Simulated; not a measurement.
CH7AsN2: results and run times by method

CH7AsN2 has 11 atoms, and is taken here with a charge of +1 and with spin multiplicity 2. A run at the r²SCAN0/def2-mTZVP level (114 basis functions) needed 8.0 s, on 4 threads of an Arm Neoverse V1. Every run below took under ten seconds.

Neighbour distances include: As–N 1.84 to 1.86 Å, C–N 1.45 Å, As–H 1.55 Å, N–H 1.01 Å. Single point, computed with an electronic-structure code. Settings: cc-pVTZ (231 functions); unrestricted. RPBE-D3(BJ)-ATM took 9.5 s on 4 threads of an Arm Neoverse V1. Result: energy −2387.41703 hartree.

Another geometry was used too. Neighbour distances include: As–N 1.72 to 1.75 Å, C–N 1.47 Å, As–H 1.76 Å, N–H 1.02 to 1.14 Å. The geometry need not be a minimum. Single point, computed with an electronic-structure code. Settings: def2-mTZVP (114 functions); unrestricted. r²SCAN0 took 8.0 s on 4 threads of an Arm Neoverse V1. Result: energy −2387.16193 hartree.

The r²SCAN0/def2-mTZVP run was launched with:
    dft run in.yaml --threads 4 --pin off --events-out ev --progress --plain --max-ram 10444MiB

Each time is the wall time of a single run on a host shared with other jobs, which makes it rough. The times of the program are those of a development build of December 2026. Unless noted, its times include a search for a lower state from other starts. Results belong to these settings; their convergence is not shown here.
